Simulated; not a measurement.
# The cost of calculations on TiHO

TiHO has 3 atoms, and is taken here as neutral and with spin multiplicity 4, which need not be its ground state. A run at the CCSDT(Q)/def2-SVP level (50 basis functions) needed 2.3 min, on 1 thread of an Arm Neoverse V1. Every run below took under five minutes.

Neighbour distances: Ti–O 1.83 Å, O–H 0.96 Å. Single points, computed with an electronic-structure code. Settings: unrestricted.

| Method | Basis | Energy (hartree) | Correlation energy (hartree) | Dipole (D) | Wall time | Hardware | Notes |
| --- | --- | --- | --- | --- | --- | --- | --- |
| PBE | def2-SVP (50 functions) | −924.76602 | – | – | 31 s | 1 thread, Arm Neoverse V1 |  |
| revPBE | def2-SVP (50 functions) | −924.94833 | – | – | 36 s | 1 thread, Arm Neoverse V1 |  |
| r²SCAN | def2-SVP (50 functions) | −925.00960 | – | 1.30 | 96 s | 1 thread, Arm Neoverse V1 | also forces |
| HF | def2-SVP (50 functions) | −923.72168 | – | – | 6.0 s | 1 thread, Arm Neoverse V1 |  |
| B3LYP | def2-SVP (50 functions) | −925.09067 | – | – | 10 s | 1 thread, Arm Neoverse V1 |  |
| CAM-B3LYP | def2-SVP (50 functions) | −925.07971 | – | – | 12 s | 1 thread, Arm Neoverse V1 |  |
| PBE0 | def2-SVP (50 functions) | −924.79517 | – | 1.44 | 17 s | 1 thread, Arm Neoverse V1 | also forces |
| B2PLYP | def2-SVP (50 functions) | −924.75375 | – | – | 20 s | 1 thread, Arm Neoverse V1 | 10 frozen orbitals |
| RPA@PBE | def2-SVP (50 functions) | −924.07629 | −0.40220 | – | 46 s | 1 thread, Arm Neoverse V1 | 10 frozen orbitals |
| CCSD | def2-SVP (50 functions) | −923.95451 | −0.23282 | – | 48 s | 1 thread, Arm Neoverse V1 | 10 frozen orbitals |
| CCSD(T) | def2-TZVPP (109 functions) | −924.24703 | −0.31255 | – | 22 s | 1 × NVIDIA H100 + 2 threads, AMD EPYC 7R13 (Zen 3) | 10 frozen orbitals |
| CCSDT(Q) | def2-SVP (50 functions) | −923.96183 | −0.24015 | – | 2.3 min | 1 thread, Arm Neoverse V1 | 10 frozen orbitals |

No ratio to PBE/def2-SVP is drawn for the higher levels, because of different hardware or settings or searches for a lower state.

The CCSDT(Q)/def2-SVP run was launched with `dft run in.yaml --threads 1 --pin off --events-out ev --progress --plain --max-ram 2393MiB`.

Each time is the wall time of a single run on a shared host, where other jobs can slow it. Other jobs may have used the GPU too. The program was a development build of December 2026, and later builds may differ in speed. Unless noted, its times include a search for a lower state from other starts. Results belong to these settings; their convergence is not shown here.
